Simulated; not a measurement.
# The cost of calculations on InSiPH5O

InSiPH5O has 9 atoms, and is taken here with a charge of +1 and with spin multiplicity 1. A run at the r²SCAN-D4/def2-SVP level (101 basis functions) needed 2.4 s, on 2 threads of an Intel Xeon Platinum 8259CL (Cascade Lake).

Neighbour distances: In–O 2.39 Å, P–O 1.49 Å, P–H 1.45 Å, Si–H 1.46 to 1.49 Å. No bond of normal length joins InPHO and SiH4, which come within 3.08 Å. Single points, computed with an electronic-structure code. Each one ran with 2 threads of an Intel Xeon Platinum 8259CL (Cascade Lake).

| Method | Basis | Energy (hartree) | HOMO–LUMO gap (eV) | Wall time | Notes |
| --- | --- | --- | --- | --- | --- |
| r²SCAN-D4 | def2-SVP (101 functions) | −898.67726 | 2.37 | 2.4 s | no search from other starts; core potential |
| HF | STO-3G (55 functions) | −6381.94881 | – | 1.0 s |  |

No cost ratio is given, since the runs differ in settings.

The r²SCAN-D4/def2-SVP run was launched with `dft run input.yaml --threads 2 --pin off --max-ram 4350MiB --events-out events.jsonl --progress --plain --runs-dir runs`.

Each time is the wall time of a single run on a shared host, where other jobs can slow it. The times of the program are those of a development build of December 2026. Unless noted, its times include a search for a lower state from other starts. The results hold for the settings shown, and need not be converged.
